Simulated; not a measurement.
# C2H8FNOSi at 8 levels of theory: results, times and hardware

C2H8FNOSi (SMILES CO[Si](C)(N)F) has 14 atoms, and is taken here as neutral and with spin multiplicity 1. A run at the CCSD(T)/def2-TZVPP level (309 basis functions) needed 18 s, on one NVIDIA H100 GPU and 2 threads of an AMD EPYC 7R13 (Zen 3). Every run below took under a minute.

Neighbour distances include: Si–F 1.60 Å, Si–O 1.63 Å, Si–N 1.70 Å, Si–C 1.85 Å. Single points, run with an electronic-structure code. Hardware for each run: one NVIDIA H100 GPU and 2 threads of an AMD EPYC 7R13 (Zen 3).

| Method | Basis | Energy (hartree) | Correlation energy (hartree) | HOMO–LUMO gap (eV) | Dipole (D) | Wall time | Notes |
| --- | --- | --- | --- | --- | --- | --- | --- |
| PBE-D4 | def2-TZVPP (309 functions) | −600.14669 | – | 6.30 | 2.59 | 16 s | also forces |
| r²SCAN-D4 | def2-TZVPP (309 functions) | −600.46862 | – | 7.38 | 2.63 | 15 s | also forces |
| PBE0-D4 | def2-TZVPP (309 functions) | −600.19515 | – | 8.63 | – | 14 s |  |
| ωB97M-V | def2-TZVPP (309 functions) | −600.51637 | – | 12.45 | 2.68 | 15 s | also forces |
| ωB97X-V | def2-TZVPP (309 functions) | −600.50446 | – | 13.01 | – | 16 s |  |
| B2PLYP | def2-TZVPP (309 functions) | −600.31085 | – | – | – | 14 s | 10 frozen orbitals |
| MP2 | def2-QZVPP (595 functions) | −599.68114 | −1.26005 | – | – | 23 s | 10 frozen orbitals |
| CCSD(T) | def2-TZVPP (309 functions) | −599.64831 | −1.25207 | – | – | 18 s | 10 frozen orbitals |

No ratio to PBE-D4/def2-TZVPP is drawn for the higher levels, because of different settings or a GPU on a shared host. A busy host probably lengthened these runs.

The CCSD(T)/def2-TZVPP run was launched with `dft run in.yaml --threads 2 --pin off --events-out ev --progress --plain --max-ram 32768MiB --backend cuda --devices 0, --max-vram 18GiB`.

Each time is the wall time of a single run on a shared host, where other jobs can slow it. Other jobs may have used the GPU too. The program was a development build of December 2026, and later builds may differ in speed. Unless noted, its times include a search for a lower state from other starts. Results belong to these settings; their convergence is not shown here.
